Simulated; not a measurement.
# How long does HSE06 take for PaYO4?

The system is a crystal of composition PaYO4. A run at the HSE06 level (6 atoms, 4×4×4 k mesh) needed 14 s, on 8 threads of an Arm Neoverse V1. Every run below took under a minute.

Cell: 6 atoms, space group P4/mmm, edges of 3.806, 3.806 and 5.391 Å, angles of 90°, 13.02 Å³ per atom. Single points with forces, stress, populations and fields on a grid, computed with an electronic-structure code. Settings: plane waves to 420 eV with PAW; a 4×4×4 k mesh; no spin polarisation. Each one ran with 8 threads of an Arm Neoverse V1.
- PBE: 0.94 s; gap 2.45 eV, pressure 0.0 GPa, largest force 0.000 eV/Å
- HSE06 (also DOS): 14 s; gap 4.02 eV, pressure −5.6 GPa, largest force 0.204 eV/Å
- dielectric-dependent PBE hybrid (also DOS): 21 s; gap 4.14 eV, pressure −4.1 GPa, largest force 0.148 eV/Å

No ratio to PBE is drawn for HSE06 or dielectric-dependent PBE hybrid, since the runs differ in settings. From PBE to HSE06 the gap goes from 2.45 to 4.02 eV.

The HSE06 run was launched with `dft run input.yaml --threads 8 --pin off --max-ram 12288MiB --backend cpu --events-out ev --progress --plain --runs-dir out`.

Each time is the wall time of a single run on a host shared with other jobs, which makes it rough. The program was a development build of December 2026, and later builds may differ in speed. Gaps are read on the k mesh, which can miss the band edges. Results belong to these settings; their convergence is not shown here.
